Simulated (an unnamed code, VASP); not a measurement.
# How long does r²SCAN take for BaPtF6?

The system is a crystal of composition BaPtF6. A relaxation of cell and atoms at the r²SCAN+rVV10 level (8 atoms, 6×6×6 k mesh) needed 56 s in the unnamed code, on 4 threads of an Arm Neoverse V1.

Starting cell: 8 atoms, space group Fm-3m, edges of 6.328 Å, angles of 120°, 120° and 90°, 22.40 Å³ per atom. Relaxation of cell and atoms, computed with the unnamed code. Further output: fields on a grid. Settings: plane waves to 500 eV with PAW; a 6×6×6 k mesh; no spin polarisation. r²SCAN+rVV10 took 56 s on 4 threads of an Arm Neoverse V1. Result: relaxed volume 22.65 Å³/atom, gap 3.23 eV.

The cell is the same as at the start above. Single point with forces and stress, computed with VASP 6.6.1. Settings: plane waves to 600 eV with PAW (Ba_sv, F, Pt); a 6×6×6 k mesh; no spin polarisation; PBEsol. Result: gap 2.54 eV, pressure 0.7 GPa, largest force 0.038 eV/Å.

The r²SCAN+rVV10 run was launched with `dft run input.yaml --threads 4 --pin off --max-ram 4608MiB --backend cpu --events-out ev --progress --plain --runs-dir out`.

Times are wall-clock times, each measured once on a shared host, where other jobs can slow it. The times of the unnamed code are those of a development build of December 2026. Gaps are read on the k mesh, which can miss the band edges. The results hold for the settings shown, and need not be converged.
